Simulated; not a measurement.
# What HF and r²SCAN cost for C6H8F2

C6H8F2 (SMILES C=CCC(F)=C(C)F) has 16 atoms, and is taken here as neutral and with spin multiplicity 1. A run at the r²SCAN-D4/def2-SVP level (152 basis functions) needed 2.1 s, on 4 threads of an Arm Neoverse V1. Every run below took under ten seconds.

Neighbour distances: C–F 1.36 Å, C–C 1.32 to 1.50 Å, C–H 1.08 to 1.09 Å. Single points, run with an electronic-structure code. Each run used 4 threads of an Arm Neoverse V1.

| Method | Basis | Energy (hartree) | Wall time | Notes |
| --- | --- | --- | --- | --- |
| r²SCAN-D4 | def2-SVP (152 functions) | −432.53386 | 2.1 s | no search from other starts |
| HF | STO-3G (48 functions) | −425.09327 | 0.22 s |  |

No cost ratio is given, since the runs differ in settings.

The r²SCAN-D4/def2-SVP run was launched with `dft run input.yaml --threads 4 --pin off --max-ram 7830MiB --events-out events.jsonl --progress --plain --runs-dir runs`.

Times are wall-clock times, each measured once on a host shared with other jobs, which makes it rough. The times of the program are those of a development build of December 2026. Unless noted, its times include a search for a lower state from other starts. Results belong to these settings; their convergence is not shown here.
